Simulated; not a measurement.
Timings for Ta24NO60: PBEsol, HSE06 and more

The system is a supercell of composition Ta24NO60. A run at the HSE06 level (85 atoms, 1×1×1 k mesh) finished in 3.5 min, on 8 threads of an AMD EPYC 9R45 (Zen 5), building on an earlier run. Every run below took under five minutes.

Cell: 85 atoms, edges of 13.272, 13.272 and 10.709 Å, angles of 90°, 90° and 50.9°, 17.22 Å³ per atom. Single points with forces, run with an electronic-structure code. Settings: a 1×1×1 k mesh; spin-polarised; total moment held. Each run used 8 threads of an AMD EPYC 9R45 (Zen 5).

Method  Basis                         Gap (eV)  Largest force (eV/Å)  Net moment (μB)  Wall time  Notes
PBEsol  PAW (an earlier set), 420 eV  1.24      0.029                 1.00             5.1 s      started from an earlier run
r²SCAN  PAW (an earlier set), 500 eV  2.08      0.210                 1.00             22 s
HSE06   PAW (an earlier set), 420 eV  3.39      0.642                 1.00             3.5 min    started from an earlier run; also populations, field gradients and analysis of states

No ratio to PBEsol is drawn for r²SCAN or HSE06, since the runs differ in settings. From PBEsol to HSE06 the gap goes from 1.24 to 3.39 eV.

The HSE06 run was launched with:
    dft run input.yaml --threads 8 --pin off --max-ram 19783MiB --backend cpu --events-out ev --progress --plain --runs-dir out

Times are wall-clock times, each measured once on a shared host, where other jobs can slow it. The times of the program are those of a development build of December 2026. With spin, its times can include a search for a lower state. Gaps lie between the cell's highest filled and lowest empty level on the k mesh. The results hold for the settings shown, and need not be converged.
